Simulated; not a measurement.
# CH7BN at 6 levels of theory: results, times and hardware

CH7BN has 10 atoms, and is taken here with a charge of +1 and with spin multiplicity 1. A run at the CCSD(T)/def2-TZVPP level (191 basis functions) finished in 27 s, on 2 threads of an Arm Neoverse V2. Every run below took under a minute.

Neighbour distances include: C–N 1.51 Å, B–C 1.56 Å, N–H 1.02 Å, C–H 1.09 Å. Single points, computed with an electronic-structure code. Settings: def2-TZVPP (191 functions). Hardware for each run: 2 threads of an Arm Neoverse V2.

| Method | Energy (hartree) | Correlation energy (hartree) | HOMO–LUMO gap (eV) | Wall time | Notes |
| --- | --- | --- | --- | --- | --- |
| PBE-D4 | −121.51209 | – | – | 1.4 s |  |
| r²SCAN-D4 | −121.60874 | – | – | 2.6 s |  |
| B3LYP-D4 | −121.70677 | – | – | 1.9 s |  |
| PBE0-D4 | −121.53658 | – | 8.18 | 1.8 s |  |
| ωB97M-V | −121.61427 | – | – | 6.0 s |  |
| CCSD(T) | −121.42052 | −0.54303 | – | 27 s | 3 frozen orbitals |

With matching settings and hardware, r²SCAN-D4 took about 1.9 times as long as PBE-D4, ωB97M-V about 4.3 times and CCSD(T) about 19 times.

The CCSD(T) run was launched with `dft run in.yaml --threads 2 --pin off --events-out ev --progress --plain --max-ram 4352MiB`.

Each time is the wall time of a single run on a host shared with other jobs, which makes it rough. The times of the program are those of a development build of December 2026. Unless noted, its times include a search for a lower state from other starts. Results belong to these settings; their convergence is not shown here.
